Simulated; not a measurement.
# GaAl3N4: results and run times by method

The system is a periodic cell of composition GaAl3N4. A relaxation of cell and atoms at the r²SCAN level (16 atoms, 4×4×4 k mesh) finished in 49 s, on 8 threads of an Intel Xeon Platinum 8259CL (Cascade Lake).

Starting cell: 16 atoms, space group P1, edges of 5.423, 5.927 and 6.262 Å, angles of 105.3°, 90° and 117.2°, 10.68 Å³ per atom. Relaxations of cell and atoms, computed with an electronic-structure code. Settings: a 4×4×4 k mesh; no spin polarisation.

| Method | Basis | Relaxed volume (Å³/atom) | Gap (eV) | Wall time | Hardware |
| --- | --- | --- | --- | --- | --- |
| LDA | PAW (an earlier set), 420 eV | 10.43 | 3.75 | 23 s | 8 threads, Intel Xeon Platinum 8375C (Ice Lake) |
| PBE | PAW (an earlier set), 420 eV | 10.91 | 3.36 | 25 s | 8 threads, Intel Xeon Platinum 8375C (Ice Lake) |
| r²SCAN | PAW (an earlier set), 500 eV | 10.64 | 4.12 | 49 s | 8 threads, Intel Xeon Platinum 8259CL (Cascade Lake) |

No ratio to PBE is drawn for r²SCAN, since the runs differ in hardware and settings.

The r²SCAN run was launched with `dft run input.yaml --threads 8 --pin off --max-ram 22528MiB --backend cpu --events-out ev --progress --plain --runs-dir out`.

Each time is the wall time of a single run on a shared host, where other jobs can slow it. The times of the program are those of a development build of December 2026. Gaps are read on the k mesh, which can miss the band edges. Results belong to these settings; their convergence is not shown here.
